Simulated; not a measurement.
# What PBE and r²SCAN cost for MoCu5

The system is a crystal of composition MoCu5. A run at the r²SCAN level (12 atoms, 12×12×2 k mesh) needed 2.2 min, on 1 thread of an Intel Xeon Platinum 8488C (Sapphire Rapids). Every run below took under five minutes.

Cell: 12 atoms, space group P4/nmm, edges of 2.607, 2.607 and 22.317 Å, angles of 90°, 12.64 Å³ per atom. Single points with forces and stress, computed with an electronic-structure code. Settings: no spin polarisation. Hardware for each run: 1 thread of an Intel Xeon Platinum 8488C (Sapphire Rapids).

| Method | Basis | k mesh | Gap (eV) | Pressure (GPa) | Largest force (eV/Å) | Wall time |
| --- | --- | --- | --- | --- | --- | --- |
| PBE | PAW, 420 eV | 8×8×1 | none | 0.3 | 0.167 | 18 s |
| r²SCAN | PAW, 500 eV | 12×12×2 | none | −5.6 | 0.106 | 2.2 min |

No ratio is drawn from the two times, since the runs differ in settings.

The r²SCAN run was launched with `dft run input.yaml --threads 1 --pin off --max-ram 2560MiB --backend cpu --events-out ev --progress --plain --runs-dir out`.

Each time is the wall time of a single run on a shared host, where other jobs can slow it. The program was a development build of December 2026, and later builds may differ in speed. Results belong to these settings; their convergence is not shown here.
